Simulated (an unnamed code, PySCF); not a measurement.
# Timings for C4H11PSi2: r²SCAN and more

C4H11PSi2 (SMILES C[SiH2]P1C(C)=C1[SiH3]) has 18 atoms, and is taken here as neutral and with spin multiplicity 1.

Neighbour distances include: Si–P 2.26 Å, C–P 1.84 to 1.89 Å, Si–C 1.86 to 1.90 Å, C–C 1.31 to 1.47 Å. Single points, run with the unnamed code. Hardware for each run: 4 threads of an Arm Neoverse V2.
- r²SCAN-D4 (def2-SVP, 165 functions; no search from other starts): 2.0 s; energy −1078.75032 hartree
- HF (STO-3G, 58 functions): 0.20 s; energy −1064.10270 hartree

No cost ratio is given, since the runs differ in settings.

Another geometry was used too. Neighbour distances include: Si–P 2.25 Å, C–P 1.84 to 1.89 Å, Si–C 1.86 to 1.90 Å, C–C 1.31 to 1.47 Å. NMR calculation with field gradients, run with PySCF 2.14.0 (with in-house routines). Settings: pcSseg-1 (195 functions); density fitting; PBE0. Result: mean C shielding 119.0 ppm, mean H shielding 28.99 ppm, HOMO–LUMO gap 5.45 eV.

The r²SCAN-D4/def2-SVP run was launched with `dft run input.yaml --threads 4 --pin off --max-ram 7830MiB --events-out events.jsonl --progress --plain --runs-dir runs`.

Times are wall-clock times, each measured once on a host shared with other jobs, which makes it rough. The unnamed code was a development build of December 2026, and later builds may differ in speed. Unless noted, its times include a search for a lower state from other starts. The results hold for the settings shown, and need not be converged.
